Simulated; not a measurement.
How long does CCSD(T) take for CH5NSSi?

CH5NSSi has 9 atoms, and is taken here with a charge of +1 and with spin multiplicity 2. A run at the CCSD(T)/def2-TZVPP level (216 basis functions) took 3.8 min, on 4 threads of an Arm Neoverse V1.

Neighbour distances include: Si–S 2.14 Å, C–S 1.81 Å, Si–N 1.71 Å, N–H 1.01 Å. Single points, computed with an electronic-structure code. Settings: unrestricted. Each run used 4 threads of an Arm Neoverse V1.

Method     Basis                       Energy (hartree)  Correlation energy (hartree)  Wall time  Notes
PBE-D4     def2-TZVPP (216 functions)  −782.90776        –                             9.5 s
r²SCAN-D4  def2-TZVPP (216 functions)  −783.23187        –                             11 s
B3LYP-D4   def2-TZVPP (216 functions)  −783.38878        –                             15 s
PBE0-D4    def2-TZVPP (216 functions)  −782.96937        –                             7.5 s
ωB97M-V    def2-TZVPP (216 functions)  −783.24794        –                             40 s
B2PLYP     def2-TZVPP (216 functions)  −783.00812        –                             15 s       12 frozen orbitals
MP2        def2-QZVPP (404 functions)  −782.21544        −0.68684                      1.8 min    12 frozen orbitals
CCSD(T)    def2-TZVPP (216 functions)  −782.21778        −0.71343                      3.8 min    12 frozen orbitals

No ratio to PBE-D4/def2-TZVPP is drawn for the higher levels, because of different settings or searches for a lower state.

The CCSD(T)/def2-TZVPP run was launched with:
    dft run in.yaml --threads 4 --pin off --events-out ev --progress --plain --max-ram 10444MiB

Each time is the wall time of a single run on a shared host, where other jobs can slow it. The times of the program are those of a development build of December 2026. Unless noted, its times include a search for a lower state from other starts. Results belong to these settings; their convergence is not shown here.
